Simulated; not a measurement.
The cost of calculations on SiNH9O

SiNH9O has 12 atoms, and is taken here as neutral and with spin multiplicity 1. A run at the CCSD(T)/def2-TZVPP level (230 basis functions) took 17 s, on 4 threads of an AMD EPYC 9R45 (Zen 5). Every run below took under a minute.

Neighbour distances: Si–O 1.80 Å, Si–H 1.50 to 1.63 Å, O–H 0.96 Å, N–H 1.01 to 1.14 Å. No bond of normal length joins SiH5O and NH4, which come within 1.38 Å. The geometry comes from a search for a transition state. Single points, run with an electronic-structure code. Hardware for each run: 4 threads of an AMD EPYC 9R45 (Zen 5).

Method     Basis                       Energy (hartree)  Correlation energy (hartree)  HOMO–LUMO gap (eV)  Wall time  Notes
LDA        def2-TZVPP (230 functions)  −422.68248        –                             –                   0.40 s
PBE-D4     def2-TZVPP (230 functions)  −424.59721        –                             –                   0.55 s
B97M-V     def2-TZVPP (230 functions)  −424.79536        –                             –                   1.6 s
r²SCAN-D4  def2-TZVPP (230 functions)  −424.80511        –                             –                   0.85 s
HF         STO-3G (28 functions)       −418.22317        –                             –                   0.05 s
B3LYP-D4   def2-TZVPP (230 functions)  −424.94693        –                             –                   0.70 s
PBE0-D4    def2-TZVPP (230 functions)  −424.63206        –                             5.58                0.70 s
ωB97M-V    def2-TZVPP (230 functions)  −424.80195        –                             –                   1.8 s
B2PLYP     def2-TZVPP (230 functions)  −424.67546        –                             –                   1.2 s      7 frozen orbitals
MP2        def2-QZVPP (454 functions)  −424.21392        −0.71892                      –                   4.7 s      7 frozen orbitals
RPA@PBE    def2-TZVPP (230 functions)  −424.56848        −1.13683                      –                   1.2 s      7 frozen orbitals
CCSD(T)    def2-TZVPP (230 functions)  −424.21395        −0.73497                      –                   17 s       7 frozen orbitals

With matching settings and hardware, B2PLYP/def2-TZVPP took about 0.76 times as long as B97M-V/def2-TZVPP, RPA@PBE/def2-TZVPP about 0.76 times and CCSD(T)/def2-TZVPP about 10 times. A ratio under one can come from fewer iterations or a quieter host. No ratio to B97M-V/def2-TZVPP is drawn for B3LYP-D4/def2-TZVPP, PBE0-D4/def2-TZVPP or MP2/def2-QZVPP, because of different settings or a very short run.

The CCSD(T)/def2-TZVPP run was launched with:
    dft run in.yaml --threads 4 --pin off --events-out ev --progress --plain --max-ram 9574MiB

Times are wall-clock times, each measured once on a host shared with other jobs, which makes it rough. The times of the program are those of a development build of December 2026. Unless noted, its times include a search for a lower state from other starts. The results hold for the settings shown, and need not be converged.
